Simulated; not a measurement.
# The cost of calculations on WH4O5

WH4O5 has 10 atoms, and is taken here as neutral and with spin multiplicity 3, which need not be its ground state. A run at the PBE0-D4/def2-TZVP level (219 basis functions) took 8.0 s, on 4 threads of an Arm Neoverse V2.

Neighbour distances: W–O 1.87 to 1.93 Å, O–O 1.47 Å, W–H 1.72 Å, O–H 0.97 Å. Single points, run with an electronic-structure code. Settings: def2-TZVP (219 functions); unrestricted; no search from other starts; core potential. Each one ran with 4 threads of an Arm Neoverse V2.

| Method | Energy (hartree) | Wall time | Notes |
| --- | --- | --- | --- |
| PBE-D4 | −445.42718 | 11 s | started from an earlier run |
| r²SCAN-D4 | −445.61578 | 10 s | started from an earlier run |
| PBE0-D4 | −445.32951 | 8.0 s |  |

No ratio to PBE-D4 is drawn for r²SCAN-D4 or PBE0-D4, because of different settings or a start from an earlier run.

The PBE0-D4 run was launched with `dft run in.yaml --threads 4 --pin off --events-out ev --progress --plain --max-ram 4787MiB`.

Times are wall-clock times, each measured once on a host shared with other jobs, which makes it rough. The times of the program are those of a development build of December 2026. Results belong to these settings; their convergence is not shown here.
